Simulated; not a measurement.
# What PBE and CCSD(T) cost for C4K

C4K has 5 atoms, and is taken here as neutral and with spin multiplicity 2. A run at the CCSD(T)/def2-TZVPP level (157 basis functions) took 1.9 min, on 2 threads of an Arm Neoverse V2, building on an earlier run.

Neighbour distances: K–C 2.62 to 2.86 Å, C–C 1.41 to 1.51 Å. Single points, computed with an electronic-structure code. Settings: unrestricted; no search from other starts; started from an earlier run. Each run used 2 threads of an Arm Neoverse V2.

| Method | Basis | Energy (hartree) | Correlation energy (hartree) | Dipole (D) | Wall time | Notes |
| --- | --- | --- | --- | --- | --- | --- |
| PBE-D4 | def2-TZVP (157 functions) | −751.73322 | – | 11.91 | 3.6 s | also forces |
| r²SCAN-D4 | def2-TZVP (157 functions) | −752.02015 | – | – | 7.5 s |  |
| HSE06-D4 | def2-TZVP (157 functions) | −751.76639 | – | – | 4.5 s |  |
| PBE0-D4 | def2-TZVP (157 functions) | −751.78317 | – | – | 4.1 s |  |
| ωB97M-V | def2-TZVP (157 functions) | −752.06926 | – | – | 14 s |  |
| CCSD(T) | def2-TZVPP (157 functions) | −751.21547 | −0.78489 | – | 1.9 min | 9 frozen orbitals |

No ratio to PBE-D4/def2-TZVP is drawn for the higher levels, since the runs differ in settings.

The CCSD(T)/def2-TZVPP run was launched with `dft run in.yaml --threads 2 --pin off --events-out ev --progress --plain --max-ram 4352MiB`.

Times are wall-clock times, each measured once on a host shared with other jobs, which makes it rough. The times of the program are those of a development build of December 2026. The results hold for the settings shown, and need not be converged.
